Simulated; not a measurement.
# The cost of calculations on Ge32Si16

The system is an interface cell of composition Ge32Si16. A run at the HSE06+SOC level (48 atoms, 2×2×1 k mesh) finished in 3.2 min, on one NVIDIA GB200 GPU and 8 threads of an Arm Neoverse V2.

Cell: 48 atoms, edges of 7.683, 7.683 and 17.081 Å, angles of 90°. Single point with forces, populations and analysis of states, run with an electronic-structure code. Settings: plane waves to 420 eV with PAW; a 2×2×1 k mesh; noncollinear spin. HSE06+SOC took 3.2 min on one NVIDIA GB200 GPU and 8 threads of an Arm Neoverse V2. Result: gap 0.78 eV, largest force 0.021 eV/Å.

Another structure of this composition, at the start: 48 atoms, edges of 7.683, 7.683 and 17.148 Å, angles of 90°. Relaxation of the atoms and part of the cell, run with an electronic-structure code. Further output: populations. Settings: plane waves to 420 eV with PAW; a 3×3×1 k mesh; no spin polarisation. PBEsol took 4.7 s on one NVIDIA GB200 GPU and 8 threads of an Arm Neoverse V2. Result: gap 0.23 eV.

The HSE06+SOC run was launched with `dft run in.yaml --threads 8 --pin off --max-ram 118750MiB --runs-dir r --events-out ev --progress --plain --backend cuda --devices 0, --max-vram 170GiB`.

Each time is the wall time of a single run on a shared host, where other jobs can slow it. Other jobs may have used the GPU too. The times of the program are those of a development build of December 2026. With spin, its times can include a search for a lower state. Gaps lie between the cell's highest filled and lowest empty level on the k mesh. The results hold for the settings shown, and need not be converged.
